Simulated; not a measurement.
# What PBE and HSE06 cost for ZnAl16N16

The system is a supercell of composition ZnAl16N16. A run at the HSE06 level (33 atoms, 1×1×1 shifted k mesh) finished in 13 s, on 8 threads of an Arm Neoverse V1, building on an earlier run. Every run below took under a minute.

Cell: 33 atoms, edges of 6.260, 6.260 and 10.035 Å, angles of 90°, 90° and 120°, 10.32 Å³ per atom. Single points with forces, run with an electronic-structure code. Settings: a 1×1×1 shifted k mesh; no spin polarisation. Each one ran with 8 threads of an Arm Neoverse V1.

| Method | Basis | Gap (eV) | Largest force (eV/Å) | Wall time | Notes |
| --- | --- | --- | --- | --- | --- |
| PBE | PAW (an earlier set), 550 eV | 2.11 | 0.023 | 2.3 s |  |
| r²SCAN | PAW (an earlier set), 500 eV | 2.46 | 0.215 | 3.2 s |  |
| HSE06 | PAW (an earlier set), 420 eV | 2.99 | 0.375 | 13 s | started from an earlier run; also populations and analysis of states |

No ratio to PBE is drawn for r²SCAN or HSE06, since the runs differ in settings. At one k point in this cell, the results of HSE06 may be off.

The HSE06 run was launched with `dft run input.yaml --threads 8 --pin off --max-ram 18841MiB --backend cpu --events-out ev --progress --plain --runs-dir out`.

Each time is the wall time of a single run on a host shared with other jobs, which makes it rough. The program was a development build of December 2026, and later builds may differ in speed. Gaps lie between the cell's highest filled and lowest empty level on the k mesh. The 1×1×1 mesh is coarse, and a denser one would cost more. The results hold for the settings shown, and need not be converged.
